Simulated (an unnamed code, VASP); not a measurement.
The cost of calculations on RbZr2P3

The system is a crystal of composition RbZr2P3. A relaxation of cell and atoms at the r²SCAN+rVV10 level (6 atoms, 6×6×2 k mesh) finished in 95 s in the unnamed code, on 2 threads of an AMD EPYC 7R13 (Zen 3).

Starting cell: 6 atoms, space group P3m1, edges of 4.003, 4.003 and 12.532 Å, angles of 90°, 90° and 120°, 28.98 Å³ per atom. Relaxation of cell and atoms, run with the unnamed code. Settings: plane waves to 500 eV with PAW; a 6×6×2 k mesh; no spin polarisation. r²SCAN+rVV10 took 95 s on 2 threads of an AMD EPYC 7R13 (Zen 3). Result: relaxed volume 30.60 Å³/atom, no gap.

The cell is the same as at the start above. Single point with forces and stress, computed with VASP 6.6.1. Settings: plane waves to 500 eV with PAW (P, Rb_sv, Zr_sv); a 6×6×2 k mesh; no spin polarisation; PBEsol. Result: no gap, pressure 0.1 GPa, largest force 0.026 eV/Å.

The r²SCAN+rVV10 run was launched with:
    dft run input.yaml --threads 2 --pin off --max-ram 20275MiB --backend cpu --events-out ev --progress --plain --runs-dir out

Each time is the wall time of a single run on a host shared with other jobs, which makes it rough. The times of the unnamed code are those of a development build of December 2026. The results hold for the settings shown, and need not be converged.
